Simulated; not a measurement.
# Cs2Br2 at 3 levels of theory: results, times and hardware

Cs2Br2 has 4 atoms, and is taken here with a charge of +1 and with spin multiplicity 2. A run at the PBE0-D4/def2-TZVP level (154 basis functions) needed 21 s, on 4 threads of an Arm Neoverse N1, building on an earlier run. Every run below took under a minute.

Neighbour distances: Cs–Cs 4.79 Å, Cs–Br 3.36 Å. Single points, computed with an electronic-structure code. Settings: def2-TZVP (154 functions); unrestricted; no search from other starts; core potential; started from an earlier run. Each one ran with 4 threads of an Arm Neoverse N1.
- PBE-D4: 18 s; energy −5187.81117 hartree
- r²SCAN-D4: 44 s; energy −5188.56319 hartree
- PBE0-D4: 21 s; energy −5187.96709 hartree

No ratio to PBE-D4 is drawn for r²SCAN-D4 or PBE0-D4, because of a start from an earlier run.

The PBE0-D4 run was launched with `dft run in.yaml --threads 4 --pin off --events-out ev --progress --plain --max-ram 3916MiB`.

Times are wall-clock times, each measured once on a host shared with other jobs, which makes it rough. The times of the program are those of a development build of December 2026. Results belong to these settings; their convergence is not shown here.
